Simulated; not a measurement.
# What PBE and r²SCAN cost for LiHg3

The system is a crystal of composition LiHg3. A relaxation of cell and atoms at the r²SCAN level (8 atoms, 6×6×8 k mesh) finished in 3.0 min, on 1 thread of an Arm Neoverse V2.

Starting cell: 8 atoms, space group P6_3/mmc, edges of 6.526, 6.526 and 4.710 Å, angles of 90°, 90° and 120°, 21.72 Å³ per atom. Relaxations of cell and atoms, run with an electronic-structure code. Settings: a 6×6×8 k mesh; no spin polarisation.

| Method | Basis | Relaxed volume (Å³/atom) | Gap (eV) | Wall time | Hardware |
| --- | --- | --- | --- | --- | --- |
| PBE | PAW, 420 eV | 22.47 | none | 95 s | 1 thread, Arm Neoverse V2 |
| PBEsol | PAW, 420 eV | 20.13 | none | 16 s | 2 threads, AMD EPYC 9R45 (Zen 5) |
| r²SCAN | PAW, 500 eV | 21.49 | none | 3.0 min | 1 thread, Arm Neoverse V2 |

No ratio to PBE is drawn for r²SCAN, since the runs differ in settings.

The r²SCAN run was launched with `dft run input.yaml --threads 1 --pin off --max-ram 2560MiB --backend cpu --events-out ev --progress --plain --runs-dir out`.

Each time is the wall time of a single run on a shared host, where other jobs can slow it. The times of the program are those of a development build of December 2026. The results hold for the settings shown, and need not be converged.
